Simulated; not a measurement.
How long does CCSD(T) take for CH7GeSi?

CH7GeSi (SMILES [CH3][GeH-][SiH3]) has 10 atoms, and is taken here with a charge of −1 and with spin multiplicity 1. A run at the CCSD(T)/def2-SVPD level (138 basis functions) finished in 22 s, on 2 threads of an Arm Neoverse V1. Every run below took under a minute.

Neighbour distances include: Ge–Si 2.44 Å, Ge–C 2.06 Å, Ge–H 1.61 Å, Si–H 1.52 Å. Single points, run with an electronic-structure code. Each one ran with 2 threads of an Arm Neoverse V1.

Method   Basis                        Energy (hartree)  Correlation energy (hartree)  HOMO–LUMO gap (eV)  Wall time  Notes
PBE0     def2-TZVPD (197 functions)   −2408.41828       –                             4.45                6.9 s      also forces
MP2      def2-TZVPPD (258 functions)  −2406.85343       −0.59380                      –                   7.2 s      15 frozen orbitals
CCSD(T)  def2-SVPD (138 functions)    −2406.43759       −0.58571                      –                   22 s       15 frozen orbitals

No ratio to PBE0/def2-TZVPD is drawn for MP2/def2-TZVPPD or CCSD(T)/def2-SVPD, since the runs differ in settings.

Another geometry was used too. Neighbour distances include: Ge–Si 2.36 Å, Ge–C 2.06 Å, Ge–H 1.66 Å, Si–H 1.49 Å. Single point, run with an electronic-structure code. Settings: def2-SVPD (138 functions); no search from other starts. r²SCAN-D4 took 2.8 s on 2 threads of an Arm Neoverse V1. Result: energy −2408.39139 hartree.

The CCSD(T)/def2-SVPD run was launched with:
    dft run input.yaml --threads 2 --pin off --max-ram 4350MiB --events-out events.jsonl --progress --plain --runs-dir runs

Times are wall-clock times, each measured once on a host shared with other jobs, which makes it rough. The times of the program are those of a development build of December 2026. Unless noted, its times include a search for a lower state from other starts. Results belong to these settings; their convergence is not shown here.
